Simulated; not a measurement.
CH3NNaSe at 2 levels of theory: results, times and hardware

CH3NNaSe has 7 atoms, and is taken here with a charge of −1 and with spin multiplicity 1. A run at the CCSD(T)/def2-SVPD level (123 basis functions) needed 31 s, on 2 threads of an Arm Neoverse V1. Every run below took under a minute.

Neighbour distances include: Na–Se 2.61 Å, C–Se 2.27 Å, Na–N 2.25 Å, Na–C 2.63 Å. Single points, computed with an electronic-structure code. Each run used 2 threads of an Arm Neoverse V1.

Method   Basis                        Energy (hartree)  Correlation energy (hartree)  Wall time  Notes
MP2      def2-TZVPPD (217 functions)  −2656.66128       −0.86393                      7.2 s      12 frozen orbitals
CCSD(T)  def2-SVPD (123 functions)    −2655.99084       −0.64827                      31 s       12 frozen orbitals

No cost ratio is given, since the runs differ in settings.

The CCSD(T)/def2-SVPD run was launched with:
    dft run input.yaml --threads 2 --pin off --max-ram 4350MiB --events-out events.jsonl --progress --plain --runs-dir runs

Each time is the wall time of a single run on a shared host, where other jobs can slow it. The program was a development build of December 2026, and later builds may differ in speed. Unless noted, its times include a search for a lower state from other starts. The results hold for the settings shown, and need not be converged.
